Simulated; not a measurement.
# Timings for C9H12: HF and r²SCAN

C9H12 (SMILES CC12CCC3C=CC1C32) has 21 atoms, and is taken here as neutral and with spin multiplicity 1. A run at the r²SCAN-D4/def2-SVP level (186 basis functions) finished in 5.1 s, on 4 threads of an Arm Neoverse V1. Every run below took under ten seconds.

Neighbour distances: C–C 1.33 to 1.54 Å, C–H 1.08 to 1.09 Å. Single points, run with an electronic-structure code. Hardware for each run: 4 threads of an Arm Neoverse V1.

| Method | Basis | Energy (hartree) | Wall time | Notes |
| --- | --- | --- | --- | --- |
| r²SCAN-D4 | def2-SVP (186 functions) | −349.66927 | 5.1 s | no search from other starts |
| HF | STO-3G (57 functions) | −343.62256 | 0.67 s |  |

No ratio is drawn from the two times, since the runs differ in settings.

The r²SCAN-D4/def2-SVP run was launched with `dft run input.yaml --threads 4 --pin off --max-ram 8700MiB --events-out events.jsonl --progress --plain --runs-dir runs`.

Times are wall-clock times, each measured once on a host shared with other jobs, which makes it rough. The program was a development build of December 2026, and later builds may differ in speed. Unless noted, its times include a search for a lower state from other starts. The results hold for the settings shown, and need not be converged.
